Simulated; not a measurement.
# What PBE and HSE06 cost for In16P15S

The system is a supercell of composition In16P15S with a charge of −1 per cell. A run at the HSE06 level (32 atoms, 1×1×1 shifted k mesh) needed 43 s, on 8 threads of an Intel Xeon Platinum 8375C (Ice Lake), building on an earlier run.

Cell: 32 atoms, edges of 10.233 Å, angles of 109.5°, 25.78 Å³ per atom. Single points with forces, run with an electronic-structure code. Settings: a 1×1×1 shifted k mesh; no spin polarisation. Each one ran with 8 threads of an Intel Xeon Platinum 8375C (Ice Lake).
- PBE (plane waves to 550 eV with PAW (an earlier set)): 11 s; gap 0.28 eV, largest force 0.034 eV/Å
- r²SCAN (plane waves to 500 eV with PAW (an earlier set)): 6.7 s; gap 0.32 eV, largest force 0.050 eV/Å
- HSE06 (plane waves to 420 eV with PAW (an earlier set); started from an earlier run; also populations and analysis of states): 43 s; largest force 0.066 eV/Å

No ratio to PBE is drawn for r²SCAN or HSE06, since the runs differ in settings. At one k point in this cell, the results of HSE06 may be off.

The HSE06 run was launched with `dft run input.yaml --threads 8 --pin off --max-ram 18841MiB --backend cpu --events-out ev --progress --plain --runs-dir out`.

Each time is the wall time of a single run on a shared host, where other jobs can slow it. The times of the program are those of a development build of December 2026. Gaps lie between the cell's highest filled and lowest empty level on the k mesh. The 1×1×1 mesh is coarse, and a denser one would cost more. The results hold for the settings shown, and need not be converged.
